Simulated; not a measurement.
# La3NTe3: results and run times by method

The system is a crystal of composition La3NTe3. A run at the r²SCAN level (7 atoms, 6×6×6 k mesh) finished in 2.7 min, on 1 thread of an Arm Neoverse N1. Every run below took under five minutes.

Starting cell: 7 atoms, space group R3m, edges of 6.727 Å, angles of 110°, 32.77 Å³ per atom. Relaxation of cell and atoms, computed with an electronic-structure code. Settings: plane waves to 420 eV with PAW; a 6×6×6 k mesh; no spin polarisation. PBE took 3.3 min on 3 threads of an Arm Neoverse N1. Result: relaxed volume 32.71 Å³/atom, gap 1.09 eV.

The cell is the same as at the start above. Single point with forces and stress, run with an electronic-structure code. Settings: plane waves to 500 eV with PAW; a 6×6×6 k mesh; no spin polarisation. r²SCAN took 2.7 min on 1 thread of an Arm Neoverse N1. Result: gap 1.37 eV, pressure −0.1 GPa, largest force 0.048 eV/Å.

The r²SCAN run was launched with `dft run input.yaml --threads 1 --pin off --max-ram 2560MiB --backend cpu --events-out ev --progress --plain --runs-dir out`.

Each time is the wall time of a single run on a shared host, where other jobs can slow it. The program was a development build of December 2026, and later builds may differ in speed. Gaps are read on the k mesh, which can miss the band edges. Results belong to these settings; their convergence is not shown here.
